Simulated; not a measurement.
# What HF and r²SCAN cost for CH4FSi2

CH4FSi2 (SMILES C=[SiH][SiH+]F) has 8 atoms, and is taken here with a charge of +1 and with spin multiplicity 1. A run at the r²SCAN-D4/def2-SVP level (84 basis functions) finished in 1.7 s, on 2 threads of an Arm Neoverse V1. Every run below took under ten seconds.

Neighbour distances include: Si–Si 2.32 Å, Si–F 1.59 Å, Si–C 1.76 Å, Si–H 1.45 to 1.47 Å. Single points, computed with an electronic-structure code. Each one ran with 2 threads of an Arm Neoverse V1.

| Method | Basis | Energy (hartree) | Wall time | Notes |
| --- | --- | --- | --- | --- |
| r²SCAN-D4 | def2-SVP (84 functions) | −718.60037 | 1.7 s | no search from other starts |
| HF | STO-3G (32 functions) | −708.69182 | 0.16 s |  |

No cost ratio is given, since the runs differ in settings.

The r²SCAN-D4/def2-SVP run was launched with `dft run input.yaml --threads 2 --pin off --max-ram 4350MiB --events-out events.jsonl --progress --plain --runs-dir runs`.

Each time is the wall time of a single run on a host shared with other jobs, which makes it rough. The program was a development build of December 2026, and later builds may differ in speed. Unless noted, its times include a search for a lower state from other starts. Results belong to these settings; their convergence is not shown here.
